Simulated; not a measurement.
# Timings for C2H8BSe: HF and r²SCAN

C2H8BSe (SMILES BCC[SeH2+]) has 12 atoms, and is taken here with a charge of +1 and with spin multiplicity 1. A run at the r²SCAN-D4/def2-SVP level (114 basis functions) took 3.6 s, on 2 threads of an Intel Xeon at 2.5 GHz (Skylake/Cascade Lake).

Neighbour distances include: C–Se 1.98 Å, C–C 1.52 Å, B–C 1.57 Å, Se–H 1.46 Å. Single points, computed with an electronic-structure code. Each one ran with 2 threads of an Intel Xeon at 2.5 GHz (Skylake/Cascade Lake).
- r²SCAN-D4 (def2-SVP, 114 functions; no search from other starts): 3.6 s; energy −2506.65676 hartree
- HF (STO-3G, 41 functions): 0.60 s; energy −2477.16022 hartree

No ratio is drawn from the two times, since the runs differ in settings.

The r²SCAN-D4/def2-SVP run was launched with `dft run input.yaml --threads 2 --pin off --max-ram 4350MiB --events-out events.jsonl --progress --plain --runs-dir runs`.

Times are wall-clock times, each measured once on a host shared with other jobs, which makes it rough. The program was a development build of December 2026, and later builds may differ in speed. Unless noted, its times include a search for a lower state from other starts. The results hold for the settings shown, and need not be converged.
